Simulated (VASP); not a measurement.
# How long does r²SCAN take for ErP?

The system is a crystal of composition ErP. A run at the r²SCAN level (2 atoms, 11×11×11 k mesh) needed 39 min in VASP, with 1 MPI rank on an AMD EPYC 9R14 (Zen 4).

Cell: 2 atoms, space group Fm-3m, edges of 3.961 Å, angles of 60°, 21.98 Å³ per atom. Single points with populations, run with VASP 6.6.1. Settings: spin-polarised.
- LDA (plane waves to 600 eV with PAW (Er, P); 10×10×10 mesh; also fields on a grid): 2.2 min with 1 MPI rank on an Intel Xeon 6975P-C (Granite Rapids); no gap, pressure −3.9 GPa, net moment 2.72 μB
- PBE (plane waves to 520 eV with PAW (Er, P); 8×8×8 mesh): 6.8 min with 1 MPI rank on an Intel Xeon Platinum 8375C (Ice Lake); no gap, pressure 1.9 GPa, net moment 2.83 μB
- r²SCAN (plane waves to 800 eV with PAW (Er, P); 11×11×11 mesh; also field gradients): 39 min with 1 MPI rank on an AMD EPYC 9R14 (Zen 4); no gap, pressure 0.9 GPa, net moment 2.95 μB

No ratio to PBE is drawn for r²SCAN, since the runs differ in hardware and settings. The time of r²SCAN includes a first step with PBE, which took 9.0 min.

Each step of the r²SCAN run was launched with `mpirun -np 1 vasp_std > vasp.out`.

Each time is the wall time of a single run on a host shared with other jobs, which makes it rough. Some runs may not have reached the lowest state. Results belong to these settings; their convergence is not shown here.
